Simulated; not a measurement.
# Timings for GdNi4In: PBE and r²SCAN

The system is a periodic cell of composition GdNi4In. A run at the r²SCAN level (24 atoms, 3×3×3 k mesh) needed 1.8 min, on 8 threads of an Arm Neoverse V1. Every run below took under five minutes.

Cell: 24 atoms, space group F-43m, edges of 7.085 Å, angles of 90°, 14.82 Å³ per atom. Single point with forces, stress and populations, run with an electronic-structure code. Settings: plane waves to 420 eV with PAW; a 3×3×3 k mesh; spin-polarised. PBE took 33 s on 8 threads of an Arm Neoverse V2. Result: no gap, pressure 0.0 GPa, net moment 27.67 μB.

Another cell: 24 atoms, space group F-43m, edges of 7.010 Å, angles of 90°, 14.35 Å³ per atom. Single point with forces, stress, populations and fields on a grid, run with an electronic-structure code. Settings: plane waves to 500 eV with PAW; a 3×3×3 k mesh; spin-polarised. r²SCAN took 1.8 min on 8 threads of an Arm Neoverse V1. Result: no gap, pressure 0.0 GPa, net moment 27.71 μB.

The r²SCAN run was launched with `dft run input.yaml --threads 8 --pin off --max-ram 14336MiB --backend cpu --events-out ev --progress --plain --runs-dir out`.

Times are wall-clock times, each measured once on a shared host, where other jobs can slow it. The program was a development build of December 2026, and later builds may differ in speed. Some runs may not have reached the lowest state. The results hold for the settings shown, and need not be converged.
